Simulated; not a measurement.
# CH4BS: results and run times by method

CH4BS has 7 atoms, and is taken here as neutral and with spin multiplicity 2. A run at the CCSD(T)/def2-TZVPP level (160 basis functions) finished in 74 s, on 2 threads of an Arm Neoverse V2. Every run below took under five minutes.

Neighbour distances: C–S 1.83 Å, B–S 1.79 Å, C–H 1.09 to 1.10 Å. No bond of normal length joins CH3BS and H, which come within 3.21 Å. Single points, computed with an electronic-structure code. Settings: def2-TZVPP (160 functions); unrestricted. Each run used 2 threads of an Arm Neoverse V2.

| Method | Energy (hartree) | Correlation energy (hartree) | Wall time | Notes |
| --- | --- | --- | --- | --- |
| PBE-D4 | −463.12628 | – | 4.6 s |  |
| r²SCAN-D4 | −463.31952 | – | 18 s |  |
| B3LYP-D4 | −463.42505 | – | 8.5 s |  |
| PBE0-D4 | −463.16940 | – | 9.5 s |  |
| ωB97M-V | −463.33170 | – | 12 s |  |
| CCSD(T) | −462.76590 | −0.48907 | 74 s | 7 frozen orbitals |

No ratio to PBE-D4 is drawn for the higher levels, because of different settings or searches for a lower state. ⟨S²⟩ of the unrestricted determinant reaches 1.04, against 0.75 for a pure spin state. The T1 diagnostic reaches 0.057, so coupled cluster is less dependable here than usual.

The CCSD(T) run was launched with `dft run in.yaml --threads 2 --pin off --events-out ev --progress --plain --max-ram 4352MiB`.

Times are wall-clock times, each measured once on a shared host, where other jobs can slow it. The program was a development build of December 2026, and later builds may differ in speed. Unless noted, its times include a search for a lower state from other starts. Results belong to these settings; their convergence is not shown here.
